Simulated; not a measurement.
# How long does HSE06 take for In31GeP32H?

The system is a supercell of composition In31GeP32H with a charge of +1 per cell. A run at the HSE06 level (65 atoms, 1×1×1 shifted k mesh) needed 55 s, on one NVIDIA GB200 GPU and 8 threads of an Arm Neoverse V2.

Cell: 65 atoms, edges of 11.756 Å, angles of 90°, 25.00 Å³ per atom. Single points with forces, populations and analysis of states, computed with an electronic-structure code. Settings: a 1×1×1 shifted k mesh; spin-polarised; symmetry off. Each run used one NVIDIA GB200 GPU and 8 threads of an Arm Neoverse V2.

| Method | Basis | Gap (eV) | Largest force (eV/Å) | Net moment (μB) | Wall time |
| --- | --- | --- | --- | --- | --- |
| r²SCAN | PAW, 500 eV | 0.81 | 0.100 | 1.00 | 8.3 s |
| HSE06 | PAW, 420 eV | – | 0.145 | – | 55 s |

No ratio is drawn from the two times, since the runs differ in settings. At one k point in this cell, the results of HSE06 may be off.

The HSE06 run was launched with `dft run in.yaml --threads 8 --pin off --max-ram 118750MiB --runs-dir r --events-out ev --progress --plain --backend cuda --devices 0, --max-vram 170GiB`.

Each time is the wall time of a single run on a shared host, where other jobs can slow it. Other jobs may have used the GPU too. The program was a development build of December 2026, and later builds may differ in speed. With spin, its times can include a search for a lower state. Gaps lie between the cell's highest filled and lowest empty level on the k mesh. The results hold for the settings shown, and need not be converged.
